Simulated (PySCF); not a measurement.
How long does B3LYP take for C5H6ClFO?

C5H6ClFO (SMILES C=C(F)COC(=C)Cl) has 14 atoms, and is taken here as neutral and with spin multiplicity 1. A run at the B3LYP/def2-SVP level (146 basis functions) needed 6.5 s in PySCF, on 1 thread of an AMD EPYC 7B13 (Zen 3). Every run below took under a minute.

Neighbour distances include: C–Cl 1.74 Å, C–F 1.35 Å, C–O 1.35 to 1.41 Å, C–C 1.32 to 1.50 Å. NMR calculation, computed with PySCF 2.14.0 (with in-house routines). Settings: pcSseg-1 (173 functions); density fitting; continuum solvent, tetrahydrofuran. WP04 took 17 s on 1 thread of an AMD EPYC 7B13 (Zen 3). Result: mean C shielding 55.8 ppm, mean H shielding 27.20 ppm, HOMO–LUMO gap 6.11 eV.

The geometry is the same as above. Single point, run with PySCF 2.14.0 (with in-house routines). Settings: def2-SVP (146 functions); density fitting; continuum solvent, tetrahydrofuran. B3LYP took 6.5 s on 1 thread of an AMD EPYC 7B13 (Zen 3). Result: energy −828.93810 hartree, HOMO–LUMO gap 6.72 eV, dipole 0.50 D.

Each time is the wall time of a single run on a shared host, where other jobs can slow it. The results hold for the settings shown, and need not be converged.
